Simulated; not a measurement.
# The cost of calculations on Ga2HO

Ga2HO has 4 atoms, and is taken here with a charge of +1 and with spin multiplicity 5, which need not be its ground state. A run at the CCSD(T)/cc-pVDZ level (73 basis functions) took 1.9 min, on 1 thread of an Arm Neoverse V1. Every run below took under five minutes.

Neighbour distances: Ga–Ga 2.35 Å, Ga–O 1.84 Å, Ga–H 1.57 Å. Single points, run with an electronic-structure code. Settings: cc-pVDZ (73 functions). Each one ran with 1 thread of an Arm Neoverse V1.
- HF (unrestricted): 24 s; energy −3921.46331 hartree
- CCSD(T) (29 frozen orbitals; restricted open-shell): 1.9 min; energy −3921.69932 hartree, correlation energy −0.27161 hartree

No cost ratio is given, since the runs differ in settings. The T1 diagnostic reaches 0.059, so coupled cluster is less dependable here than usual.

The CCSD(T) run was launched with `dft run in.yaml --threads 1 --pin off --events-out ev --progress --plain --max-ram 2393MiB`.

Times are wall-clock times, each measured once on a shared host, where other jobs can slow it. The times of the program are those of a development build of December 2026. Unless noted, its times include a search for a lower state from other starts. Results belong to these settings; their convergence is not shown here.
